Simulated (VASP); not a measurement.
# YbPo: results and run times by method

The system is a crystal of composition YbPo. A run at the HSE06 level (2 atoms, 6×6×6 k mesh) took 80 min in VASP, with 4 MPI ranks on an Intel Xeon Platinum 8375C (Ice Lake).

Cell: 2 atoms, space group Fm-3m, edges of 4.599 Å, angles of 60°, 34.40 Å³ per atom. Single points, computed with VASP 6.6.1. Settings: no spin polarisation.

| Method | Basis | k mesh | Gap (eV) | Pressure (GPa) | Wall time | Hardware | Notes |
| --- | --- | --- | --- | --- | --- | --- | --- |
| PBE | PAW (Po_d, Yb), 600 eV | 10×10×10 | none | −0.7 | 3.9 min | 1 MPI rank, Intel Xeon Platinum 8375C (Ice Lake) |  |
| r²SCAN | PAW (Po_d, Yb), 800 eV | 10×10×10 | none | −1.0 | 19 min | 1 MPI rank, Intel Xeon Platinum 8375C (Ice Lake) |  |
| HSE06 | PAW (Po_d, Yb), 520 eV | 6×6×6 | 1.22 | 0.5 | 80 min | 4 MPI ranks, Intel Xeon Platinum 8375C (Ice Lake) | also fields on a grid |

No ratio to PBE is drawn for r²SCAN or HSE06, since the runs differ in hardware or settings. The times of r²SCAN and HSE06 include a first step with PBE, which took 3.4 min and 33 s.

Each step of the HSE06 run was launched with `mpirun -np 4 vasp_std > vasp.out`.

Times are wall-clock times, each measured once on a shared host, where other jobs can slow it. Gaps are read on the k mesh, which can miss the band edges. The results hold for the settings shown, and need not be converged.
